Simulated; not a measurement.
# What PBE and CCSD(T) cost for Zn2Te2

Zn2Te2 has 4 atoms, and is taken here with a charge of −1 and with spin multiplicity 4, which need not be its ground state. A run at the CCSD(T)/def2-SVPD level (138 basis functions) needed 2.1 min, on 4 threads of an Arm Neoverse V2, building on an earlier run. Every run below took under five minutes.

Neighbour distances: Te–Te 3.20 Å, Zn–Te 2.87 Å. Single points, run with an electronic-structure code. Settings: unrestricted; no search from other starts. Hardware for each run: 4 threads of an Arm Neoverse V2.

| Method | Basis | Energy (hartree) | Correlation energy (hartree) | Wall time | Notes |
| --- | --- | --- | --- | --- | --- |
| PBE-D4 | def2-TZVPD (220 functions) | −4094.41824 | – | 9.0 s | core potential; started from an earlier run |
| r²SCAN-D4 | def2-TZVPD (220 functions) | −4095.12942 | – | 44 s | core potential; started from an earlier run |
| HF | STO-3G (90 functions) | −16609.24848 | – | 21 s |  |
| LC-ωPBE | def2-TZVPD (220 functions) | −4094.51322 | – | 23 s | core potential; started from an earlier run |
| PBE0-D4 | def2-TZVPD (220 functions) | −4094.47441 | – | 45 s | core potential; started from an earlier run |
| ωB97X-V | def2-TZVPD (220 functions) | −4094.54348 | – | 52 s | core potential; started from an earlier run |
| MP2 | def2-TZVPD (220 functions) | −4091.44139 | −1.72448 | 13 s | 26 frozen orbitals; core potential; started from an earlier run |
| CCSD(T) | def2-SVPD (138 functions) | −4090.04521 | −0.82521 | 2.1 min | 26 frozen orbitals; core potential; started from an earlier run |

No ratio to PBE-D4/def2-TZVPD is drawn for the higher levels, because of different settings or a start from an earlier run. The highest filled level lies above zero in at least one run, where the extra charge is then held only by the finite basis. ⟨S²⟩ of the unrestricted determinant reaches 5.77, against 3.75 for a pure spin state.

The CCSD(T)/def2-SVPD run was launched with `dft run in.yaml --threads 4 --pin off --events-out ev --progress --plain --max-ram 4787MiB`.

Each time is the wall time of a single run on a host shared with other jobs, which makes it rough. The program was a development build of December 2026, and later builds may differ in speed. Results belong to these settings; their convergence is not shown here.
